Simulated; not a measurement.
# What HF and r²SCAN cost for LiGeH2F

LiGeH2F has 5 atoms, and is taken here as neutral and with spin multiplicity 1. A run at the r²SCAN-D4/def2-SVP level (65 basis functions) needed 2.6 s, on 1 thread of an AMD EPYC 7R43 (Zen 3). Every run below took under ten seconds.

Neighbour distances include: Ge–F 2.02 Å, Li–Ge 2.63 Å, Li–F 1.77 Å, Ge–H 1.68 Å. Single points, computed with an electronic-structure code. Each run used 1 thread of an AMD EPYC 7R43 (Zen 3).

| Method | Basis | Energy (hartree) | Wall time | Notes |
| --- | --- | --- | --- | --- |
| r²SCAN-D4 | def2-SVP (65 functions) | −2185.20524 | 2.6 s | no search from other starts |
| HF | STO-3G (30 functions) | −2158.25891 | 0.16 s |  |

No ratio is drawn from the two times, since the runs differ in settings.

The r²SCAN-D4/def2-SVP run was launched with `dft run input.yaml --threads 1 --pin off --max-ram 2610MiB --events-out events.jsonl --progress --plain --runs-dir runs`.

Each time is the wall time of a single run on a host shared with other jobs, which makes it rough. The program was a development build of December 2026, and later builds may differ in speed. Unless noted, its times include a search for a lower state from other starts. Results belong to these settings; their convergence is not shown here.
